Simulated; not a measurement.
# Timings for Ti2Si4: PBE, RPA@PBE and more

Ti2Si4 has 6 atoms, and is taken here as neutral and with spin multiplicity 1. A run at the RPA@PBE/def2-TZVP level (238 basis functions) took 8.5 s, on 4 threads of an Intel Xeon Platinum 8259CL (Cascade Lake), building on an earlier run. Every run below took under five minutes.

Neighbour distances: Ti–Ti 3.40 Å, Ti–Si 2.44 Å, Si–Si 2.48 Å. Single points, run with an electronic-structure code. Settings: no search from other starts. Each one ran with 4 threads of an Intel Xeon Platinum 8259CL (Cascade Lake).

| Method | Basis | Energy (hartree) | Correlation energy (hartree) | HOMO–LUMO gap (eV) | Wall time | Notes |
| --- | --- | --- | --- | --- | --- | --- |
| PBE-D4 | def2-TZVP (238 functions) | −2855.91494 | – | 1.08 | 3.6 s | started from an earlier run |
| r²SCAN-D4 | def2-TZVP (238 functions) | −2856.73226 | – | 1.41 | 9.5 s | started from an earlier run |
| HF | STO-3G (72 functions) | −2821.70648 | – | 6.27 | 0.90 s |  |
| B3LYP-D4 | def2-TZVP (238 functions) | −2856.95453 | – | 2.51 | 8.0 s | started from an earlier run |
| PBE0-D4 | def2-TZVP (238 functions) | −2855.98841 | – | 2.83 | 11 s | started from an earlier run; also forces |
| PBE-QIDH | def2-TZVP (238 functions) | −2855.39732 | – | – | 24 s | 30 frozen orbitals; started from an earlier run |
| MP2 | def2-TZVP (238 functions) | −2853.62764 | −1.31134 | – | 69 s | 30 frozen orbitals; started from an earlier run |
| RPA@PBE | def2-TZVP (238 functions) | −2854.15169 | −1.98742 | – | 8.5 s | 30 frozen orbitals; started from an earlier run |

No ratio to PBE-D4/def2-TZVP is drawn for the higher levels, because of different settings or a start from an earlier run.

The RPA@PBE/def2-TZVP run was launched with `dft run in.yaml --threads 4 --pin off --events-out ev --progress --plain --max-ram 4787MiB`.

Each time is the wall time of a single run on a shared host, where other jobs can slow it. The times of the program are those of a development build of December 2026. Results belong to these settings; their convergence is not shown here.
